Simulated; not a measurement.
# PN3H6: results and run times by method

PN3H6 (SMILES N=[PH](N)N) has 10 atoms, and is taken here as neutral and with spin multiplicity 1. A run at the CCSD(T)/def2-SVP level (90 basis functions) finished in 8.7 s, on 1 thread of an AMD EPYC (Zen 3). Every run below took under a minute.

Neighbour distances: P–N 1.56 to 1.71 Å, P–H 1.43 Å, N–H 1.01 to 1.02 Å. Single points, computed with an electronic-structure code. Each run used 1 thread of an AMD EPYC (Zen 3).
- PBE0 (def2-TZVPD, 208 functions; also forces): 10 s; energy −509.00820 hartree, HOMO–LUMO gap 6.79 eV, dipole 2.57 D
- MP2 (def2-TZVPP, 219 functions; 8 frozen orbitals): 7.8 s; energy −508.49095 hartree, correlation energy −0.80420 hartree
- CCSD(T) (def2-SVP, 90 functions; 8 frozen orbitals): 8.7 s; energy −508.02829 hartree, correlation energy −0.69167 hartree

No ratio to PBE0/def2-TZVPD is drawn for MP2/def2-TZVPP or CCSD(T)/def2-SVP, since the runs differ in settings.

Another geometry was used too. Neighbour distances: P–N 1.55 to 1.70 Å, P–H 1.41 Å, N–H 1.01 Å. Single point, computed with an electronic-structure code. Settings: def2-SVP (90 functions); no search from other starts. r²SCAN-D4 took 4.5 s on 1 thread of an AMD EPYC (Zen 3). Result: energy −508.85679 hartree.

The CCSD(T)/def2-SVP run was launched with `dft run input.yaml --threads 1 --pin off --max-ram 2610MiB --events-out events.jsonl --progress --plain --runs-dir runs`.

Times are wall-clock times, each measured once on a shared host, where other jobs can slow it. The program was a development build of December 2026, and later builds may differ in speed. Unless noted, its times include a search for a lower state from other starts. The results hold for the settings shown, and need not be converged.
